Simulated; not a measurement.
Timings for CH5GaInN: HF and r²SCAN

CH5GaInN has 9 atoms, and is taken here as neutral and with spin multiplicity 1. A run at the r²SCAN-D4/def2-SVP level (111 basis functions) finished in 1.8 s, on 2 threads of an Intel Xeon 6975P-C (Granite Rapids). Every run below took under ten seconds.

Neighbour distances include: In–Ga 3.07 Å, In–N 2.32 Å, Ga–N 1.98 Å, C–N 1.25 Å. Single points, computed with an electronic-structure code. Each run used 2 threads of an Intel Xeon 6975P-C (Granite Rapids).

Method     Basis                     Energy (hartree)  HOMO–LUMO gap (eV)  Wall time  Notes
r²SCAN-D4  def2-SVP (111 functions)  −2210.53615       3.34                1.8 s      no search from other starts; core potential
HF         STO-3G (60 functions)     −7677.78950       –                   0.71 s

No ratio is drawn from the two times, since the runs differ in settings.

The r²SCAN-D4/def2-SVP run was launched with:
    dft run input.yaml --threads 2 --pin off --max-ram 4350MiB --events-out events.jsonl --progress --plain --runs-dir runs

Each time is the wall time of a single run on a host shared with other jobs, which makes it rough. The program was a development build of December 2026, and later builds may differ in speed. Unless noted, its times include a search for a lower state from other starts. The results hold for the settings shown, and need not be converged.
